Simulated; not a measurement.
# How long does PBE0 take for BH3?

The system is a crystal of composition BH3. A run at the PBE0 level (16 atoms, 4×2×2 k mesh) needed 83 s, on 6 threads of an Intel Xeon Platinum 8259CL (Cascade Lake). Every run below took under five minutes.

Starting cell: 16 atoms, space group P2_1/c, edges of 4.404, 6.501 and 6.244 Å, angles of 90°, 117.4° and 90°, 9.92 Å³ per atom. Relaxations of cell and atoms, run with an electronic-structure code. Settings: no spin polarisation.

| Method | Basis | k mesh | Relaxed volume (Å³/atom) | Gap (eV) | Wall time | Hardware |
| --- | --- | --- | --- | --- | --- | --- |
| PBE | PAW, 420 eV | 4×4×4 | 10.96 | 5.43 | 14 s | 1 thread, Intel Xeon 6975P-C (Granite Rapids) |
| r²SCAN-D3(BJ) | PAW, 500 eV | 6×4×4 | 8.88 | 5.84 | 16 s | 8 threads, Arm Neoverse V1 |

No ratio is drawn from the two times, since the runs differ in hardware and settings.

Another cell: 16 atoms, space group P2_1/c, edges of 4.476, 6.266 and 6.270 Å, angles of 90°, 116.3° and 90°, 9.85 Å³ per atom. Single point with forces, stress, DOS, Bader charges, populations and fields on a grid, run with an electronic-structure code. Settings: plane waves to 420 eV with PAW (an earlier set); a 4×2×2 k mesh; no spin polarisation. PBE0 took 83 s on 6 threads of an Intel Xeon Platinum 8259CL (Cascade Lake). Result: gap 7.82 eV, pressure 0.4 GPa, largest force 0.119 eV/Å.

The PBE0 run was launched with `dft run input.yaml --threads 6 --pin off --max-ram 14336MiB --backend cpu --events-out ev --progress --plain --runs-dir out`.

Each time is the wall time of a single run on a host shared with other jobs, which makes it rough. The times of the program are those of a development build of December 2026. Gaps are read on the k mesh, which can miss the band edges. The results hold for the settings shown, and need not be converged.
